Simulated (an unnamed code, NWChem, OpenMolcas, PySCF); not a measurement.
# Timings for C2H2Cl2Sn: PBE, CCSD(T) and more

C2H2Cl2Sn (SMILES C#[C][SnH]([Cl])[Cl]) has 7 atoms, and is taken here as neutral and with spin multiplicity 1. A run at the CCSD(T)/def2-TZVPP level (224 basis functions) took 1.7 min in the unnamed code, on 4 threads of an Arm Neoverse V2.

Neighbour distances include: Sn–Cl 2.31 Å, Sn–C 2.06 Å, C–C 1.20 Å, Sn–H 1.69 Å. Single points, run with the unnamed code. Settings: core potential. Each one ran with 4 threads of an Arm Neoverse V2.

| Method | Basis | Energy (hartree) | Correlation energy (hartree) | HOMO–LUMO gap (eV) | Dipole (D) | Wall time | Notes |
| --- | --- | --- | --- | --- | --- | --- | --- |
| LDA | def2-TZVPP (224 functions) | −1208.15162 | – | 5.06 | – | 0.95 s |  |
| revPBE-D4 | def2-TZVPP (224 functions) | −1212.05798 | – | 5.20 | – | 1.6 s |  |
| B97M-V | def2-TZVPP (224 functions) | −1211.95745 | – | 5.75 | – | 6.5 s |  |
| r²SCAN-D4 | def2-TZVPP (224 functions) | −1212.16205 | – | 5.69 | 2.70 | 4.0 s | also forces |
| HSE06-D4 | def2-TZVPP (224 functions) | −1211.77676 | – | 6.61 | – | 2.6 s |  |
| PBE0-D4 | def2-TZVPP (224 functions) | −1211.79842 | – | 7.39 | – | 2.5 s |  |
| r²SCAN0-D4 | def2-TZVPP (224 functions) | −1212.11697 | – | 7.71 | – | 4.2 s |  |
| B2PLYP | def2-TZVPP (224 functions) | −1211.65515 | – | – | – | 4.1 s | 16 frozen orbitals |
| MP2 | def2-SVPD (142 functions) | −1209.59369 | −0.65928 | – | – | 8.0 s | 16 frozen orbitals; also forces |
| RPA@PBE | def2-TZVPP (224 functions) | −1210.80491 | −1.53213 | – | – | 3.8 s | 16 frozen orbitals |
| CCSD(T) | def2-TZVPP (224 functions) | −1210.40287 | −1.06653 | – | – | 1.7 min | 16 frozen orbitals |

With matching settings and hardware, B2PLYP/def2-TZVPP took about 2.6 times as long as revPBE-D4/def2-TZVPP, RPA@PBE/def2-TZVPP about 2.4 times and CCSD(T)/def2-TZVPP about 66 times. No ratio to revPBE-D4/def2-TZVPP is drawn for r²SCAN-D4/def2-TZVPP or MP2/def2-SVPD, since the runs differ in settings.

Neighbour distances include: Sn–Cl 2.31 Å, Sn–C 2.06 Å, C–C 1.20 Å, Sn–H 1.69 Å. Single points, computed with PySCF 2.14.0. Settings: def2-SVP (100 functions); core potential.

| Method | Energy (hartree) | Correlation energy (hartree) | HOMO–LUMO gap (eV) | Dipole (D) | Notes |
| --- | --- | --- | --- | --- | --- |
| PBE | −1211.27951 | – | 5.22 | 2.52 |  |
| r²SCAN | −1211.74160 | – | 5.76 | 2.76 |  |
| HF | −1208.91801 | – | 14.03 | 3.10 | also forces |
| PBE0 | −1211.37389 | – | 7.51 | 2.74 |  |
| B2PLYP | −1211.11551 | – | – | – | 16 frozen orbitals |
| CCSD(T) | −1209.59474 | −0.67672 | – | – | 16 frozen orbitals |

The geometry is the same as just above. Single points, run with OpenMolcas 26.06. Settings: def2-SVP (100 functions); core potential. Each run used 1 thread of an Intel Xeon Platinum 8259CL (Cascade Lake).

| Method | Energy (hartree) | Correlation energy (hartree) | HOMO–LUMO gap (eV) | Dipole (D) | Notes |
| --- | --- | --- | --- | --- | --- |
| PBE | −1211.27951 | – | 5.22 | 2.52 | also forces |
| r²SCAN | −1211.74153 | – | 5.76 | 2.76 | also forces |
| HF | −1208.91801 | – | 14.03 | 3.10 | also forces |
| B3LYP | −1211.86423 | – | 6.94 | 2.60 | also forces |
| B2PLYP | −1211.11551 | – | – | – | 16 frozen orbitals |
| MP2 | −1209.53048 | −0.61247 | – | – | 16 frozen orbitals |
| CCSD(T) | −1209.59474 | −0.67672 | – | – | 16 frozen orbitals; Cholesky decomposition |

The geometry is the same as just above. Single points, computed with NWChem 7.3.0. Settings: def2-SVP (100 functions); core potential. Hardware for each run: 1 thread of an Intel Xeon at 2.3 GHz.

| Method | Energy (hartree) | Correlation energy (hartree) | HOMO–LUMO gap (eV) | Dipole (D) | Notes |
| --- | --- | --- | --- | --- | --- |
| PBE | −1211.27951 | – | 5.22 | 2.52 | also forces |
| HF | −1208.91801 | – | 14.03 | 3.10 | also forces |
| PBE0 | −1211.37389 | – | 7.51 | 2.74 | also forces |
| MP2 | −1209.53048 | −0.61247 | – | – | 16 frozen orbitals; also forces |
| CCSD(T) | −1209.59474 | −0.67672 | – | – | 16 frozen orbitals |

On like hardware and at like settings, PBE0 took about as long as PBE. No ratio to PBE is drawn for MP2 or CCSD(T), since the runs differ in settings. MP2 gives 91 % of the correlation energy of CCSD(T).

The CCSD(T)/def2-TZVPP run was launched with `dft run in.yaml --threads 4 --pin off --events-out ev --progress --plain --max-ram 10444MiB`.

Each time is the wall time of a single run on a shared host, where other jobs can slow it. The unnamed code was a development build of December 2026, and later builds may differ in speed. Unless noted, its times include a search for a lower state from other starts. The results hold for the settings shown, and need not be converged.
